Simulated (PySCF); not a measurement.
# C6H13N at 2 levels of theory: results, times and hardware

C6H13N (SMILES C=NC(C)CCC) has 20 atoms, and is taken here as neutral and with spin multiplicity 1. An NMR calculation at the PBE0/6-311G** level (204 basis functions) finished in 26 s in PySCF, on 1 thread of an Arm Neoverse V1.

Neighbour distances: C–N 1.25 to 1.44 Å, C–C 1.52 to 1.53 Å, C–H 1.08 to 1.11 Å. NMR calculations, computed with PySCF 2.14.0 (with in-house routines). Settings: density fitting. Each one ran with 1 thread of an Arm Neoverse V1.
- PBE0 (6-311G**, 204 functions): 26 s; mean C shielding 134.2 ppm, mean H shielding 29.74 ppm, HOMO–LUMO gap 7.13 eV
- mPW1PW91 (6-31G, 89 functions; also field gradients): 11 s; mean C shielding 147.7 ppm, mean H shielding 30.49 ppm, HOMO–LUMO gap 7.03 eV

No cost ratio is given, since the runs differ in settings.

Each time is the wall time of a single run on a shared host, where other jobs can slow it. Results belong to these settings; their convergence is not shown here.
